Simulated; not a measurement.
# Timings for PdF2: PBE, CCSD(T) and more

PdF2 has 3 atoms, and is taken here as neutral and with spin multiplicity 1. A run at the CCSD(T)/def2-TZVPD level (120 basis functions) took 6.5 s, on 4 threads of an Arm Neoverse V2, building on an earlier run. Every run below took under ten seconds.

Neighbour distances: Pd–F 1.90 Å. Single points, run with an electronic-structure code. Settings: no search from other starts. Each run used 4 threads of an Arm Neoverse V2.

| Method | Basis | Energy (hartree) | Correlation energy (hartree) | HOMO–LUMO gap (eV) | Wall time | Notes |
| --- | --- | --- | --- | --- | --- | --- |
| PBE-D4 | def2-TZVPD (120 functions) | −327.47659 | – | – | 1.4 s | core potential; started from an earlier run |
| r²SCAN-D4 | def2-TZVPD (120 functions) | −327.59967 | – | 0.26 | 1.6 s | core potential; started from an earlier run |
| HF | STO-3G (37 functions) | −5085.29401 | – | 13.00 | 0.60 s |  |
| PBE0-D4 | def2-TZVPD (120 functions) | −327.43355 | – | 2.91 | 0.75 s | core potential; started from an earlier run |
| ωB97M-V | def2-TZVP (102 functions) | −327.50925 | – | 7.85 | 7.0 s | core potential; started from an earlier run |
| B2PLYP | def2-TZVP (102 functions) | −327.38288 | – | – | 1.3 s | 2 frozen orbitals; core potential; started from an earlier run |
| MP2 | def2-TZVP (102 functions) | −326.92735 | −0.95600 | – | 0.55 s | 2 frozen orbitals; core potential; started from an earlier run |
| CCSD(T) | def2-TZVPD (120 functions) | −326.95834 | −0.98231 | – | 6.5 s | 2 frozen orbitals; core potential; started from an earlier run |

No ratio to PBE-D4/def2-TZVPD is drawn for the higher levels, because of different settings or a start from an earlier run.

The CCSD(T)/def2-TZVPD run was launched with `dft run in.yaml --threads 4 --pin off --events-out ev --progress --plain --max-ram 3916MiB`.

Times are wall-clock times, each measured once on a host shared with other jobs, which makes it rough. The program was a development build of December 2026, and later builds may differ in speed. The results hold for the settings shown, and need not be converged.
